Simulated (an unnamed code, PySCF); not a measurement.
# Timings for C5H7F3O: CCSD(T) and more

C5H7F3O (SMILES FC1CC(C(F)F)CO1) has 16 atoms, and is taken here as neutral and with spin multiplicity 1. A run at the CCSD(T)/def2-SVP level (161 basis functions) finished in 81 s in the unnamed code, on 4 threads of an Arm Neoverse V1.

Neighbour distances: C–F 1.36 to 1.39 Å, C–O 1.37 to 1.43 Å, C–C 1.53 to 1.54 Å, C–H 1.09 to 1.10 Å. NMR calculations, run with PySCF 2.14.0 (with in-house routines). Settings: density fitting. Hardware for each run: 1 thread of an Arm Neoverse N1.
- LDA (pcSseg-1, 188 functions; continuum solvent, dichloromethane): mean C shielding 97.2 ppm, mean H shielding 26.88 ppm, HOMO–LUMO gap 7.41 eV
- OPBE (6-31++G**, 204 functions; also field gradients): mean C shielding 120.8 ppm, mean H shielding 27.57 ppm, HOMO–LUMO gap 6.19 eV
- PBE0 (pcSseg-1, 188 functions; also field gradients): mean C shielding 107.0 ppm, mean H shielding 27.69 ppm, HOMO–LUMO gap 9.64 eV

No ratio to LDA/pcSseg-1 is drawn for PBE0/pcSseg-1, since the runs differ in settings.

Another geometry was used too. Neighbour distances: C–F 1.36 to 1.40 Å, C–O 1.38 to 1.43 Å, C–C 1.52 to 1.54 Å, C–H 1.10 Å. Single points, run with the unnamed code. Each one ran with 4 threads of an Arm Neoverse V1.
- MP2 (def2-TZVPP, 377 functions; 9 frozen orbitals): 14 s; energy −568.63876 hartree, correlation energy −1.80551 hartree
- CCSD(T) (def2-SVP, 161 functions; 9 frozen orbitals): 81 s; energy −567.66062 hartree, correlation energy −1.50553 hartree

No ratio is drawn from the two times, since the runs differ in settings.

Another geometry was used too. Neighbour distances: C–F 1.35 to 1.39 Å, C–O 1.37 to 1.43 Å, C–C 1.53 to 1.54 Å, C–H 1.09 to 1.10 Å. Single point, run with the unnamed code. Settings: def2-SVP (161 functions); no search from other starts. r²SCAN-D4 took 2.3 s on 4 threads of an Arm Neoverse V1. Result: energy −568.79261 hartree.

The CCSD(T)/def2-SVP run was launched with `dft run input.yaml --threads 4 --pin off --max-ram 7830MiB --events-out events.jsonl --progress --plain --runs-dir runs`.

Each time is the wall time of a single run on a shared host, where other jobs can slow it. The unnamed code was a development build of December 2026, and later builds may differ in speed. Unless noted, its times include a search for a lower state from other starts. The results hold for the settings shown, and need not be converged.
